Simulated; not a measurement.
# How long does PBE0 take for C44H28ClN4Rh?

C44H28ClN4Rh has 78 atoms, and is taken here with a charge of −1 and with spin multiplicity 2. A run at the PBE0-D4/def2-SVP level (861 basis functions) needed 28 s, on one NVIDIA H100 GPU and 4 threads of an AMD EPYC 7R13 (Zen 3). Every run below took under five minutes.

Neighbour distances include: Rh–Cl 2.28 Å, Rh–N 2.03 to 2.04 Å, C–N 1.38 Å, C–C 1.37 to 1.50 Å. Single points, computed with an electronic-structure code. Settings: unrestricted. Hardware for each run: one NVIDIA H100 GPU and 4 threads of an AMD EPYC 7R13 (Zen 3).
- PBE-D4 (def2-SVP, 861 functions; no search from other starts; density fitting; core potential; started from an earlier run): 34 s; energy −2479.65546 hartree
- r²SCAN-D4 (def2-SVP, 861 functions; no search from other starts; density fitting; core potential; started from an earlier run): 16 s; energy −2481.01083 hartree
- B3LYP (STO-3G, 304 functions; also forces): 74 s; energy −6986.02414 hartree
- PBE0-D4 (def2-SVP, 861 functions; no search from other starts; density fitting; core potential): 28 s; energy −2479.76116 hartree

No ratio to PBE-D4/def2-SVP is drawn for r²SCAN-D4/def2-SVP, B3LYP/STO-3G or PBE0-D4/def2-SVP, because of different settings or a start from an earlier run. The highest filled level lies above zero in at least one run, where the extra charge is then held only by the finite basis. ⟨S²⟩ of the unrestricted determinant reaches 1.48, against 0.75 for a pure spin state.

The PBE0-D4/def2-SVP run was launched with `dft run in.yaml --threads 4 --pin off --events-out ev --progress --plain --max-ram 66560MiB --backend cuda --devices 0, --max-vram 37GiB`.

Times are wall-clock times, each measured once on a shared host, where other jobs can slow it. Other jobs may have used the GPU too. The times of the program are those of a development build of December 2026. Unless noted, its times include a search for a lower state from other starts. The results hold for the settings shown, and need not be converged.
